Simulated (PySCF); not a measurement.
# How long does PBE0 take for C4H8O3SSi?

C4H8O3SSi (SMILES O=S(=O)(O)C1C=CC[SiH2]1) has 17 atoms, and is taken here as neutral and with spin multiplicity 1. An NMR calculation at the PBE0/pcSseg-1 level (207 basis functions) took 82 s in PySCF, on 1 thread of an Intel Xeon at 2.7 GHz. Every run below took under five minutes.

Neighbour distances include: S–O 1.45 to 1.63 Å, C–S 1.79 Å, Si–C 1.89 to 1.93 Å, C–C 1.34 to 1.50 Å. NMR calculations, computed with PySCF 2.14.0 (with in-house routines). Settings: pcSseg-1 (207 functions); density fitting. Hardware for each run: 1 thread of an Intel Xeon at 2.7 GHz.

| Method | Mean C shielding (ppm) | Mean H shielding (ppm) | HOMO–LUMO gap (eV) | Wall time | Notes |
| --- | --- | --- | --- | --- | --- |
| PBE0 | 94.0 | 27.08 | 7.14 | 82 s | also field gradients |
| ωB97X-D | 94.3 | 27.25 | 10.76 | 89 s |  |

No cost ratio is given, since the runs differ in settings.

Each time is the wall time of a single run on a shared host, where other jobs can slow it. The results hold for the settings shown, and need not be converged.
